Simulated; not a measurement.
# C6H7PS: results and run times by method

C6H7PS (SMILES Cc1ccc(S)pc1) has 15 atoms, and is taken here as neutral and with spin multiplicity 1. A run at the CCSD(T)/def2-SVP level (155 basis functions) needed 33 s, on 2 threads of an Intel Xeon Gold 6455B (Sapphire Rapids).

Neighbour distances include: C–S 1.78 Å, C–P 1.74 to 1.76 Å, C–C 1.40 to 1.51 Å, S–H 1.35 Å. Single points, computed with an electronic-structure code. Each one ran with 2 threads of an Intel Xeon Gold 6455B (Sapphire Rapids).

| Method | Basis | Energy (hartree) | Correlation energy (hartree) | HOMO–LUMO gap (eV) | Dipole (D) | Wall time | Notes |
| --- | --- | --- | --- | --- | --- | --- | --- |
| PBE0 | def2-SVPD (227 functions) | −971.46018 | – | 4.69 | 1.99 | 7.8 s | also forces |
| MP2 | def2-TZVPP (368 functions) | −970.92866 | −1.29110 | – | – | 17 s | 16 frozen orbitals |
| CCSD(T) | def2-SVP (155 functions) | −970.28526 | −1.15505 | – | – | 33 s | 16 frozen orbitals |

No ratio to PBE0/def2-SVPD is drawn for MP2/def2-TZVPP or CCSD(T)/def2-SVP, since the runs differ in settings.

Another geometry was used too. Neighbour distances include: C–S 1.77 Å, C–P 1.73 to 1.75 Å, C–C 1.38 to 1.50 Å, S–H 1.33 Å. Single point, run with an electronic-structure code. Settings: def2-SVP (155 functions); no search from other starts. r²SCAN-D4 took 2.2 s on 2 threads of an Intel Xeon Gold 6455B (Sapphire Rapids). Result: energy −971.80160 hartree, HOMO–LUMO gap 3.28 eV.

The CCSD(T)/def2-SVP run was launched with `dft run input.yaml --threads 2 --pin off --max-ram 5220MiB --events-out events.jsonl --progress --plain --runs-dir runs`.

Each time is the wall time of a single run on a shared host, where other jobs can slow it. The times of the program are those of a development build of December 2026. Unless noted, its times include a search for a lower state from other starts. Results belong to these settings; their convergence is not shown here.
